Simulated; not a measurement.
# The cost of calculations on Mo2H4O8

Mo2H4O8 has 14 atoms, and is taken here with a charge of −1 and with spin multiplicity 2. A run at the HSE06-D4/def2-SVP level (194 basis functions) took 9.5 s, on 4 threads of an Intel Xeon 6975P-C (Granite Rapids), building on an earlier run. Every run below took under a minute.

Neighbour distances include: Mo–Mo 3.71 Å, Mo–O 1.65 to 2.46 Å, O–O 1.42 to 1.45 Å, Mo–H 1.67 to 1.68 Å. Single points, computed with an electronic-structure code. Settings: def2-SVP (194 functions); unrestricted; no search from other starts; core potential. Each one ran with 4 threads of an Intel Xeon 6975P-C (Granite Rapids).

| Method | Energy (hartree) | Wall time | Notes |
| --- | --- | --- | --- |
| PBE-D4 | −739.78305 | 6.0 s | started from an earlier run |
| HSE06-D4 | −739.57171 | 9.5 s | started from an earlier run |
| PBE0-D4 | −739.59892 | 11 s |  |

No ratio to PBE-D4 is drawn for HSE06-D4 or PBE0-D4, because of different settings or a start from an earlier run. The highest filled level lies above zero in at least one run, where the extra charge is then held only by the finite basis.

The HSE06-D4 run was launched with `dft run in.yaml --threads 4 --pin off --events-out ev --progress --plain --max-ram 4787MiB`.

Times are wall-clock times, each measured once on a shared host, where other jobs can slow it. The program was a development build of December 2026, and later builds may differ in speed. The results hold for the settings shown, and need not be converged.
